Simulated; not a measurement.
# How long does r²SCAN take for TiTa3N4?

The system is a crystal of composition TiTa3N4. A run at the r²SCAN level (8 atoms, 12×12×4 k mesh) finished in 1.8 min, on 4 threads of an Arm Neoverse V2. Every run below took under five minutes.

Cell: 8 atoms, space group P-6m2, edges of 2.943, 2.943 and 11.383 Å, angles of 90°, 90° and 120°, 10.67 Å³ per atom. Single points with forces and stress, run with an electronic-structure code. Each one ran with 4 threads of an Arm Neoverse V2.

| Method | Basis | k mesh | Gap (eV) | Pressure (GPa) | Largest force (eV/Å) | Net moment (μB) | Wall time | Notes |
| --- | --- | --- | --- | --- | --- | --- | --- | --- |
| PBE | PAW, 420 eV | 12×12×2 | none | 0.1 | 0.011 | – | 3.1 s | no spin polarisation |
| PBEsol | PAW, 420 eV | 12×12×4 | none | −9.1 | 0.072 | – | 34 s | no spin polarisation; also bands on a path, DOS, Bader charges, populations and fields on a grid |
| r²SCAN | PAW, 500 eV | 12×12×4 | none | −3.9 | 0.194 | 0.91 | 1.8 min | spin-polarised; also bands on a path, DOS, Bader charges, populations and fields on a grid |

No ratio to PBE is drawn for r²SCAN, since the runs differ in settings.

The r²SCAN run was launched with `dft run input.yaml --threads 4 --pin off --max-ram 8192MiB --backend cpu --events-out ev --progress --plain --runs-dir out`.

Times are wall-clock times, each measured once on a shared host, where other jobs can slow it. The program was a development build of December 2026, and later builds may differ in speed. With spin, its times can include a search for a lower state. Some runs may not have reached the lowest state. The results hold for the settings shown, and need not be converged.
